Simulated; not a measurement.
# The cost of calculations on C4H3F2NO2

C4H3F2NO2 (SMILES FC(F)Oc1cnco1) has 12 atoms, and is taken here as neutral and with spin multiplicity 1. A run at the CCSD(T)/def2-SVP level (141 basis functions) needed 49 s, on 4 threads of an Arm Neoverse V1. Every run below took under a minute.

Neighbour distances include: C–F 1.32 to 1.34 Å, C–O 1.34 to 1.38 Å, C–N 1.29 to 1.38 Å, C–C 1.36 Å. Single points, computed with an electronic-structure code. Each run used 4 threads of an Arm Neoverse V1.
- MP2 (def2-TZVPP, 321 functions; 9 frozen orbitals): 9.6 s; energy −558.24533 hartree, correlation energy −1.77340 hartree
- CCSD(T) (def2-SVP, 141 functions; 9 frozen orbitals): 49 s; energy −557.27522 hartree, correlation energy −1.47238 hartree

No ratio is drawn from the two times, since the runs differ in settings.

Another geometry was used too. Neighbour distances include: C–F 1.33 to 1.35 Å, C–O 1.34 to 1.36 Å, C–N 1.29 to 1.37 Å, C–C 1.36 Å. Single point, computed with an electronic-structure code. Settings: def2-SVP (141 functions); no search from other starts. r²SCAN-D4 took 2.0 s on 4 threads of an Arm Neoverse V1. Result: energy −558.39365 hartree.

The CCSD(T)/def2-SVP run was launched with `dft run input.yaml --threads 4 --pin off --max-ram 7830MiB --events-out events.jsonl --progress --plain --runs-dir runs`.

Each time is the wall time of a single run on a shared host, where other jobs can slow it. The program was a development build of December 2026, and later builds may differ in speed. Unless noted, its times include a search for a lower state from other starts. The results hold for the settings shown, and need not be converged.
